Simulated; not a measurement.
# Hf31AsHO64 at 3 levels of theory: results, times and hardware

The system is a supercell of composition Hf31AsHO64. A run at the HSE06 level (97 atoms, 1×1×1 k mesh) needed 17 s, on one NVIDIA H100 GPU and 4 threads of an AMD EPYC 7R13 (Zen 3), building on an earlier run. Every run below took under a minute.

Cell: 97 atoms, edges of 10.589, 11.438 and 10.203 Å, angles of 90°, 90° and 62.4°, 11.29 Å³ per atom. Single points with forces, computed with an electronic-structure code. Settings: no spin polarisation. Each run used one NVIDIA H100 GPU and 4 threads of an AMD EPYC 7R13 (Zen 3).

| Method | Basis | k mesh | Gap (eV) | Largest force (eV/Å) | Wall time | Notes |
| --- | --- | --- | --- | --- | --- | --- |
| PBE | PAW (an earlier set), 420 eV | 2×2×2 shifted | 3.81 | 0.047 | 15 s | started from an earlier run; also populations and analysis of states |
| r²SCAN | PAW (an earlier set), 500 eV | 1×1×1 | 4.29 | 0.728 | 3.4 s |  |
| HSE06 | PAW (an earlier set), 420 eV | 1×1×1 | 5.23 | 0.887 | 17 s | started from an earlier run; also populations and analysis of states |

No ratio to PBE is drawn for r²SCAN or HSE06, since the runs differ in settings.

Times are wall-clock times, each measured once on a host shared with other jobs, which makes it rough. Other jobs may have used the GPU too. The program was a development build of December 2026, and later builds may differ in speed. Gaps lie between the cell's highest filled and lowest empty level on the k mesh. The results hold for the settings shown, and need not be converged.
